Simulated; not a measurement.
# Timings for GaH3O3: PBE and r²SCAN

The system is a periodic cell of composition GaH3O3. A run at the r²SCAN level (28 atoms, 4×4×4 k mesh) finished in 57 s, on 1 thread of an Arm Neoverse V1.

Cell: 28 atoms, space group R-3, edges of 6.459 Å, angles of 109.7°, 7.35 Å³ per atom. Single points with forces and stress, computed with an electronic-structure code. Settings: no spin polarisation.

| Method | Basis | k mesh | Gap (eV) | Pressure (GPa) | Largest force (eV/Å) | Wall time | Hardware | Notes |
| --- | --- | --- | --- | --- | --- | --- | --- | --- |
| PBE | PAW, 420 eV | 3×3×3 | 4.26 | 6.2 | 0.279 | 3.8 s | 1 thread, Intel Xeon 6975P-C (Granite Rapids) |  |
| r²SCAN | PAW, 500 eV | 4×4×4 | 4.91 | −0.6 | 0.149 | 57 s | 1 thread, Arm Neoverse V1 | also populations and field gradients |

No cost ratio is given, since the runs differ in hardware and settings.

The r²SCAN run was launched with `dft run input.yaml --threads 1 --pin off --max-ram 2560MiB --backend cpu --events-out ev --progress --plain --runs-dir out`.

Each time is the wall time of a single run on a shared host, where other jobs can slow it. The times of the program are those of a development build of December 2026. Gaps are read on the k mesh, which can miss the band edges. Results belong to these settings; their convergence is not shown here.
